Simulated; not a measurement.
# What HF and r²SCAN cost for C6H7N3

C6H7N3 (SMILES CN=Cc1cnccn1) has 16 atoms, and is taken here as neutral and with spin multiplicity 1. A run at the r²SCAN-D4/def2-SVP level (161 basis functions) took 2.5 s, on 4 threads of an Arm Neoverse V1. Every run below took under ten seconds.

Neighbour distances: C–N 1.26 to 1.43 Å, C–C 1.39 to 1.47 Å, C–H 1.08 to 1.09 Å. Single points, computed with an electronic-structure code. Each one ran with 4 threads of an Arm Neoverse V1.

| Method | Basis | Energy (hartree) | Wall time | Notes |
| --- | --- | --- | --- | --- |
| r²SCAN-D4 | def2-SVP (161 functions) | −396.54417 | 2.5 s | no search from other starts |
| HF | STO-3G (52 functions) | −389.64719 | 0.26 s |  |

No ratio is drawn from the two times, since the runs differ in settings.

The r²SCAN-D4/def2-SVP run was launched with `dft run input.yaml --threads 4 --pin off --max-ram 7830MiB --events-out events.jsonl --progress --plain --runs-dir runs`.

Each time is the wall time of a single run on a shared host, where other jobs can slow it. The times of the program are those of a development build of December 2026. Unless noted, its times include a search for a lower state from other starts. The results hold for the settings shown, and need not be converged.
